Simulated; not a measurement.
# How long does CCSD(T) take for C3H6KNa?

C3H6KNa has 11 atoms, and is taken here as neutral and with spin multiplicity 1. A run at the CCSD(T)/def2-SVP level (111 basis functions) needed 17 s, on 2 threads of an Arm Neoverse V1. Every run below took under a minute.

Neighbour distances include: K–Na 3.53 Å, K–C 2.89 to 3.41 Å, Na–C 2.47 Å, C–C 1.39 to 1.41 Å. Single points, computed with an electronic-structure code. Each one ran with 2 threads of an Arm Neoverse V1.

| Method | Basis | Energy (hartree) | Correlation energy (hartree) | HOMO–LUMO gap (eV) | Dipole (D) | Wall time | Notes |
| --- | --- | --- | --- | --- | --- | --- | --- |
| PBE0 | def2-TZVPD (236 functions) | −879.73090 | – | 3.37 | 3.97 | 11 s | also forces |
| MP2 | def2-TZVPP (242 functions) | −878.97344 | −0.87614 | – | – | 7.2 s | 9 frozen orbitals |
| CCSD(T) | def2-SVP (111 functions) | −878.39444 | −0.56021 | – | – | 17 s | 9 frozen orbitals |

No ratio to PBE0/def2-TZVPD is drawn for MP2/def2-TZVPP or CCSD(T)/def2-SVP, since the runs differ in settings.

The CCSD(T)/def2-SVP run was launched with `dft run input.yaml --threads 2 --pin off --max-ram 4350MiB --events-out events.jsonl --progress --plain --runs-dir runs`.

Times are wall-clock times, each measured once on a shared host, where other jobs can slow it. The program was a development build of December 2026, and later builds may differ in speed. Unless noted, its times include a search for a lower state from other starts. Results belong to these settings; their convergence is not shown here.
